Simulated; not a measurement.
# The cost of calculations on MgBH

MgBH has 3 atoms, and is taken here as neutral and with spin multiplicity 3, which need not be its ground state. A run at the CCSD(T)/def2-QZVPP level (150 basis functions) finished in 14 s, on 4 threads of an Intel Xeon Platinum 8259CL (Cascade Lake). Every run below took under five minutes.

Neighbour distances: Mg–B 2.23 Å, B–H 1.20 Å. The geometry need not be a minimum. Single points, run with an electronic-structure code.

| Method | Basis | Energy (hartree) | Correlation energy (hartree) | Wall time | Hardware | Notes |
| --- | --- | --- | --- | --- | --- | --- |
| PBE | cc-pVDZ (37 functions) | −225.20637 | – | 2.1 s | 1 thread, AMD EPYC 7B13 (Zen 3) | unrestricted |
| r²SCAN | cc-pVDZ (37 functions) | −225.33382 | – | 6.5 s | 1 thread, AMD EPYC 7B13 (Zen 3) | unrestricted |
| HF | cc-pVDZ (37 functions) | −224.76435 | – | 0.33 s | 1 thread, AMD EPYC 7B13 (Zen 3) | unrestricted |
| B3LYP | cc-pVDZ (37 functions) | −225.40400 | – | 2.2 s | 1 thread, AMD EPYC 7B13 (Zen 3) | unrestricted |
| PBE0 | cc-pVDZ (37 functions) | −225.23574 | – | 3.5 s | 1 thread, AMD EPYC 7B13 (Zen 3) | unrestricted |
| ωB97M-V | cc-pVDZ (37 functions) | −225.34273 | – | 4.3 s | 1 thread, AMD EPYC 7B13 (Zen 3) | unrestricted |
| B2PLYP | cc-pVDZ (37 functions) | −225.23051 | – | 1.3 s | 1 thread, AMD EPYC 7B13 (Zen 3) | 6 frozen orbitals; unrestricted |
| MP2 | cc-pVDZ (37 functions) | −224.84363 | −0.08290 | 0.66 s | 1 thread, AMD EPYC 7B13 (Zen 3) | no frozen orbitals; restricted open-shell; also forces |
| RPA@PBE | cc-pVDZ (37 functions) | −224.94000 | −0.18668 | 2.7 s | 1 thread, AMD EPYC 7B13 (Zen 3) | 6 frozen orbitals; unrestricted |
| SC-NEVPT2(4,6) | def2-mTZVP (36 functions) | −224.90031 | – | 1.1 s | 1 thread, Arm Neoverse V2 | frozen core; restricted open-shell |
| CCSD(T) | cc-pVDZ (37 functions) | −224.86448 | −0.10013 | 1.6 s | 1 thread, AMD EPYC 7B13 (Zen 3) | 6 frozen orbitals; unrestricted |
| CCSD(T) | def2-QZVPP (150 functions) | −224.89973 | −0.12100 | 14 s | 4 threads, Intel Xeon Platinum 8259CL (Cascade Lake) | 6 frozen orbitals; unrestricted |
| CCSDT | def2-SVPD (49 functions) | −224.77122 | −0.10155 | 71 s | 1 thread, AMD EPYC 7B13 (Zen 3) | 6 frozen orbitals; unrestricted; also forces |
| CCSDT(Q) | cc-pVDZ (37 functions) | −224.86547 | −0.10112 | 4.9 s | 1 thread, AMD EPYC 7B13 (Zen 3) | 6 frozen orbitals; unrestricted |
| CCSDTQ | 6-31G (24 functions) | −224.80121 | −0.06462 | 7.5 s | 1 thread, Arm Neoverse V2 | 6 frozen orbitals; unrestricted |
| full CI | cc-pVDZ (37 functions) | −224.86547 | – | 39 s | 1 thread, AMD EPYC 7B13 (Zen 3) | 6 frozen orbitals; restricted open-shell |

No ratio to PBE/cc-pVDZ is drawn for the higher levels, because of different hardware or settings or searches for a lower state. CCSDT(Q)/cc-pVDZ lies 0.99 millihartree below CCSD(T)/cc-pVDZ.

The CCSD(T)/def2-QZVPP run was launched with `dft run in.yaml --threads 4 --pin off --events-out ev --progress --plain --max-ram 9574MiB`.

Each time is the wall time of a single run on a shared host, where other jobs can slow it. The times of the program are those of a development build of December 2026. Unless noted, its times include a search for a lower state from other starts. Results belong to these settings; their convergence is not shown here.
